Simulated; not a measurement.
# C3H10AlNS: results and run times by method

C3H10AlNS (SMILES CSC=[CH][AlH2-][NH3+]) has 16 atoms, and is taken here as neutral and with spin multiplicity 1. A run at the CCSD(T)/def2-SVP level (142 basis functions) finished in 22 s, on 4 threads of an Arm Neoverse V1.

Neighbour distances include: C–S 1.78 to 1.83 Å, Al–N 2.10 Å, Al–C 1.99 Å, C–C 1.34 Å. Single points, run with an electronic-structure code. Each one ran with 4 threads of an Arm Neoverse V1.
- MP2 (def2-TZVPP, 348 functions; 14 frozen orbitals): 12 s; energy −814.40786 hartree, correlation energy −0.99803 hartree
- CCSD(T) (def2-SVP, 142 functions; 14 frozen orbitals): 22 s; energy −813.89472 hartree, correlation energy −0.90490 hartree

No ratio is drawn from the two times, since the runs differ in settings.

The CCSD(T)/def2-SVP run was launched with `dft run input.yaml --threads 4 --pin off --max-ram 7830MiB --events-out events.jsonl --progress --plain --runs-dir runs`.

Each time is the wall time of a single run on a shared host, where other jobs can slow it. The times of the program are those of a development build of December 2026. Unless noted, its times include a search for a lower state from other starts. The results hold for the settings shown, and need not be converged.
